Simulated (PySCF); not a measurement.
# What BP86 and B3LYP cost for C3H3LaO2

C3H3LaO2 has 9 atoms, and is taken here with a charge of +2 and with spin multiplicity 1. A run at the B3LYP level (118 basis functions) finished in 8.7 s in PySCF, on 2 threads of an Arm Neoverse V1, building on an earlier run.

Neighbour distances include: La–O 2.17 Å, La–C 3.26 Å, C–O 1.30 Å, C–C 1.39 Å. Single points with forces, computed with PySCF 2.14.0. Settings: La lcecp-1-SVP with ECP46, O def2-SVP, C def2-SVP, H def2-SVP (118 functions); density fitting; started from an earlier run. Hardware for each run: 2 threads of an Arm Neoverse V1.

| Method | Energy (hartree) | HOMO–LUMO gap (eV) | Wall time |
| --- | --- | --- | --- |
| BP86 | −297.48419 | 2.67 | 8.5 s |
| B3LYP | −297.43102 | 3.99 | 8.7 s |

No cost ratio is given, because of a start from an earlier run.

The B3LYP run was launched with `OMP_NUM_THREADS=2 python run.py`.

Each time is the wall time of a single run on a shared host, where other jobs can slow it. Results belong to these settings; their convergence is not shown here.
